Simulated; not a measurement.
# The cost of calculations on BHOF

BHOF has 4 atoms, and is taken here with a charge of +1 and with spin multiplicity 1. A run at the CCSD(T)/def2-TZVPP level (107 basis functions) needed 1.2 s, on 2 threads of an Intel Xeon 6975P-C (Granite Rapids). Every run below took under ten seconds.

Neighbour distances: O–F 1.38 Å, B–O 1.27 Å, B–H 1.18 Å. Single points, run with an electronic-structure code. Settings: def2-TZVPP (107 functions). Hardware for each run: 2 threads of an Intel Xeon 6975P-C (Granite Rapids).
- PBE-D4: 0.30 s; energy −199.90140 hartree
- r²SCAN-D4: 0.55 s; energy −200.01085 hartree
- B3LYP-D4: 0.40 s; energy −200.11339 hartree
- PBE0-D4: 0.35 s; energy −199.89457 hartree, HOMO–LUMO gap 7.18 eV
- ωB97M-V: 1.0 s; energy −200.05549 hartree
- CCSD(T) (3 frozen orbitals): 1.2 s; energy −199.76318 hartree, correlation energy −0.58243 hartree

With matching settings and hardware, CCSD(T) took about 1.2 times as long as ωB97M-V.

The CCSD(T) run was launched with `dft run in.yaml --threads 2 --pin off --events-out ev --progress --plain --max-ram 4352MiB`.

Times are wall-clock times, each measured once on a shared host, where other jobs can slow it. The times of the program are those of a development build of December 2026. Unless noted, its times include a search for a lower state from other starts. Results belong to these settings; their convergence is not shown here.
